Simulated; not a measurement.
# The cost of calculations on GaSi47C47

The system is a supercell of composition GaSi47C47 with a charge of +2 per cell. A run at the HSE06 level (95 atoms, 1×1×1 shifted k mesh) finished in 3.5 min, on 8 threads of an AMD EPYC 9R45 (Zen 5).

Cell: 95 atoms, edges of 10.718, 10.718 and 10.129 Å, angles of 90°, 90° and 120°, 10.61 Å³ per atom. Single points with forces, computed with an electronic-structure code. Settings: a 1×1×1 shifted k mesh; spin-polarised; total moment held.

| Method | Basis | Gap (eV) | Largest force (eV/Å) | Net moment (μB) | Wall time | Hardware |
| --- | --- | --- | --- | --- | --- | --- |
| r²SCAN | PAW (an earlier set), 500 eV | 0.09 | 0.206 | 1.00 | 20 s | 8 threads, AMD EPYC 9R45 (Zen 5) |
| HSE06 | PAW (an earlier set), 420 eV | – | 0.297 | – | 3.5 min | 8 threads, AMD EPYC 9R45 (Zen 5) |
| HSE06 | PAW (an earlier set), 420 eV | – | 0.297 | – | 29 s | 1 × NVIDIA H100 + 4 threads, AMD EPYC 7R13 (Zen 3) |

No ratio to r²SCAN is drawn for HSE06 (CPU) or HSE06 (GPU), since the runs differ in hardware or settings. At one k point in this cell, the results of HSE06 (CPU) and HSE06 (GPU) may be off.

The HSE06 (CPU) run was launched with `dft run input.yaml --threads 8 --pin off --max-ram 19783MiB --backend cpu --events-out ev --progress --plain --runs-dir out`.

Times are wall-clock times, each measured once on a shared host, where other jobs can slow it. Other jobs may have used the GPU too. The program was a development build of December 2026, and later builds may differ in speed. With spin, its times can include a search for a lower state. Gaps lie between the cell's highest filled and lowest empty level on the k mesh. The results hold for the settings shown, and need not be converged.
